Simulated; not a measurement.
# AlO2: results and run times by method

AlO2 has 3 atoms, and is taken here with a charge of +1 and with spin multiplicity 3, which need not be its ground state. A run at the CCSD(T)/def2-QZVPP level (184 basis functions) finished in 2.5 min, on 4 threads of an Arm Neoverse V2. Every run below took under five minutes.

Neighbour distances: Al–O 1.73 Å, O–O 1.29 Å. Single points, run with an electronic-structure code. Settings: unrestricted.

| Method | Basis | Energy (hartree) | Correlation energy (hartree) | Wall time | Hardware | Notes |
| --- | --- | --- | --- | --- | --- | --- |
| LDA | cc-pVDZ (46 functions) | −390.31719 | – | 3.1 s | 1 thread, Arm Neoverse V1 |  |
| PBE | cc-pVDZ (46 functions) | −392.15893 | – | 7.0 s | 1 thread, Arm Neoverse V1 |  |
| r²SCAN | cc-pVDZ (46 functions) | −392.33379 | – | 19 s | 1 thread, Arm Neoverse V1 | also forces |
| HF | cc-pVDZ (46 functions) | −391.22978 | – | 0.84 s | 1 thread, Arm Neoverse V1 |  |
| B3LYP | cc-pVDZ (46 functions) | −392.44916 | – | 7.5 s | 1 thread, Arm Neoverse V1 |  |
| CAM-B3LYP | cc-pVDZ (46 functions) | −392.38091 | – | 4.3 s | 1 thread, Arm Neoverse V1 |  |
| ωB97M-V | cc-pVDZ (46 functions) | −392.38204 | – | 15 s | 1 thread, Arm Neoverse V1 | also forces |
| B2PLYP | cc-pVDZ (46 functions) | −392.19589 | – | 6.5 s | 1 thread, Arm Neoverse V1 | 7 frozen orbitals |
| MP2 | cc-pVDZ (46 functions) | −391.59082 | −0.36105 | 1.3 s | 1 thread, Arm Neoverse V1 | no frozen orbitals |
| RPA@PBE | cc-pVDZ (46 functions) | −391.81064 | −0.64019 | 9.5 s | 1 thread, Arm Neoverse V1 | 7 frozen orbitals |
| CCSD(T) | cc-pVDZ (46 functions) | −391.64090 | −0.41276 | 12 s | 1 thread, Arm Neoverse V1 | 7 frozen orbitals; also forces |
| CCSD(T) | cc-pVTZ (94 functions) | −391.79602 | −0.51060 | 6.5 s | 1 × NVIDIA H100 + 2 threads, AMD EPYC 7R13 (Zen 3) | 7 frozen orbitals; also forces |
| CCSD(T) | def2-QZVPP (184 functions) | −391.84456 | −0.54131 | 2.5 min | 4 threads, Arm Neoverse V2 | 7 frozen orbitals |
| BCCD(T) | cc-pVDZ (46 functions) | −391.64078 | −0.41264 | 8.0 s | 1 thread, Arm Neoverse V1 | 7 frozen orbitals |
| CCSDT(Q) | cc-pVDZ (46 functions) | −391.64411 | −0.41597 | 48 s | 1 thread, Arm Neoverse V1 | 7 frozen orbitals |

No ratio to PBE/cc-pVDZ is drawn for the higher levels, because of different hardware or settings or searches for a lower state. Some correlated runs don't start from the lowest Hartree–Fock determinant. CCSDT(Q)/cc-pVDZ lies 3.21 millihartree below CCSD(T)/cc-pVDZ.

The CCSD(T)/def2-QZVPP run was launched with `dft run in.yaml --threads 4 --pin off --events-out ev --progress --plain --max-ram 9574MiB`.

Times are wall-clock times, each measured once on a shared host, where other jobs can slow it. Other jobs may have used the GPU too. The times of the program are those of a development build of December 2026. Unless noted, its times include a search for a lower state from other starts. Results belong to these settings; their convergence is not shown here.
